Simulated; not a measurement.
# The cost of calculations on CH6BNSi

CH6BNSi has 10 atoms, and is taken here as neutral and with spin multiplicity 3, which need not be its ground state. A run at the PBE0-DH/def2-TZVPP level (219 basis functions) took 33 s, on 2 threads of an Arm Neoverse V2. Every run below took under five minutes.

Neighbour distances include: Si–N 1.75 Å, C–N 1.27 Å, B–N 1.66 Å, B–C 1.55 Å. Single points with forces, computed with an electronic-structure code. Settings: unrestricted. Each run used 2 threads of an Arm Neoverse V2.

| Method | Basis | Energy (hartree) | Dipole (D) | Wall time | Notes |
| --- | --- | --- | --- | --- | --- |
| B3LYP-D3(BJ) | aug-pcseg-2 (326 functions) | −410.73427 | 2.06 | 2.9 min |  |
| r²SCAN0 | def2-TZVP (166 functions) | −410.56517 | 2.04 | 24 s |  |
| PBE0-DH | def2-TZVPP (219 functions) | −410.38769 | – | 33 s | 8 frozen orbitals |

No ratio to B3LYP-D3(BJ)/aug-pcseg-2 is drawn for PBE0-DH/def2-TZVPP, since the runs differ in settings.

The PBE0-DH/def2-TZVPP run was launched with `dft run in.yaml --threads 2 --pin off --events-out ev --progress --plain --max-ram 4352MiB`.

Each time is the wall time of a single run on a host shared with other jobs, which makes it rough. The program was a development build of December 2026, and later builds may differ in speed. Unless noted, its times include a search for a lower state from other starts. The results hold for the settings shown, and need not be converged.
